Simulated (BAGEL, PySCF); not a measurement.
# CBClFNO: results and run times by method

CBClFNO has 6 atoms, and is taken here with a charge of +1 and with spin multiplicity 2. A run at the CAM-B3LYP/aug-cc-pVDZ level (142 basis functions) finished in 2.3 min in PySCF, on 1 thread of an Arm Neoverse V1. Every run below took under five minutes.

Neighbour distances include: B–Cl 1.75 Å, C–O 1.16 Å, B–F 1.31 Å, C–N 1.20 Å. Single point, run with PySCF 2.14.0. Settings: aug-cc-pVDZ (142 functions); unrestricted. CAM-B3LYP took 2.3 min on 1 thread of an Arm Neoverse V1. Result: energy −752.63927 hartree.

The geometry is the same as above. Single point, computed with BAGEL 1.2.2. Settings: 6-31G* (88 functions); unrestricted; density fitting with qzvpp-jkfit. HF took 6.3 s on 1 thread of an Intel Xeon 6975P-C (Granite Rapids). Result: energy −750.51411 hartree.

The CAM-B3LYP/aug-cc-pVDZ run was launched with `OMP_NUM_THREADS=1 python run.py`.

Times are wall-clock times, each measured once on a shared host, where other jobs can slow it. The results hold for the settings shown, and need not be converged.
